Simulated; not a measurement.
# The cost of calculations on TiBr2F2

TiBr2F2 (SMILES [F][Ti]([F])([Br])[Br]) has 5 atoms, and is taken here as neutral and with spin multiplicity 1. A run at the CCSD(T)/def2-TZVPP level (222 basis functions) finished in 59 s, on 8 threads of an Arm Neoverse V2. Every run below took under five minutes.

Neighbour distances: Ti–Br 2.32 Å, Ti–F 1.73 Å. Single points, computed with an electronic-structure code. Each run used 8 threads of an Arm Neoverse V2.

| Method | Basis | Energy (hartree) | Correlation energy (hartree) | HOMO–LUMO gap (eV) | Dipole (D) | Wall time | Notes |
| --- | --- | --- | --- | --- | --- | --- | --- |
| LDA | def2-TZVPP (222 functions) | −6187.46305 | – | 3.32 | – | 0.95 s |  |
| BLYP-D4 | def2-TZVPP (222 functions) | −6197.94703 | – | 3.32 | – | 1.8 s |  |
| B97M-V | def2-TZVPP (222 functions) | −6196.64175 | – | 3.77 | – | 7.0 s |  |
| r²SCAN-D4 | def2-TZVPP (222 functions) | −6197.72602 | – | 3.72 | 0.35 | 4.2 s | also forces |
| HSE06-D4 | def2-TZVPP (222 functions) | −6196.85211 | – | 4.65 | – | 3.5 s |  |
| PBE0-D4 | def2-TZVPP (222 functions) | −6196.85903 | – | 5.42 | – | 3.5 s |  |
| r²SCANh-D4 | def2-TZVPP (222 functions) | −6197.69239 | – | 4.49 | – | 5.5 s |  |
| B2PLYP | def2-TZVPP (222 functions) | −6196.81865 | – | – | – | 5.5 s | 25 frozen orbitals |
| MP2 | def2-QZVPP (385 functions) | −6194.79908 | −2.20350 | – | – | 11 s | 25 frozen orbitals |
| RPA@PBE | def2-TZVPP (222 functions) | −6194.55468 | −2.21656 | – | – | 3.2 s | 25 frozen orbitals |
| CCSD(T) | def2-TZVPP (222 functions) | −6194.01771 | −1.54543 | – | – | 59 s | 25 frozen orbitals |

At the same numerical settings on the same kind of machine, B2PLYP/def2-TZVPP took about 3.1 times as long as BLYP-D4/def2-TZVPP, RPA@PBE/def2-TZVPP about 1.8 times and CCSD(T)/def2-TZVPP about 33 times. No ratio to BLYP-D4/def2-TZVPP is drawn for r²SCAN-D4/def2-TZVPP or MP2/def2-QZVPP, since the runs differ in settings.

The CCSD(T)/def2-TZVPP run was launched with `dft run in.yaml --threads 8 --pin off --events-out ev --progress --plain --max-ram 18278MiB`.

Times are wall-clock times, each measured once on a shared host, where other jobs can slow it. The times of the program are those of a development build of December 2026. Unless noted, its times include a search for a lower state from other starts. Results belong to these settings; their convergence is not shown here.
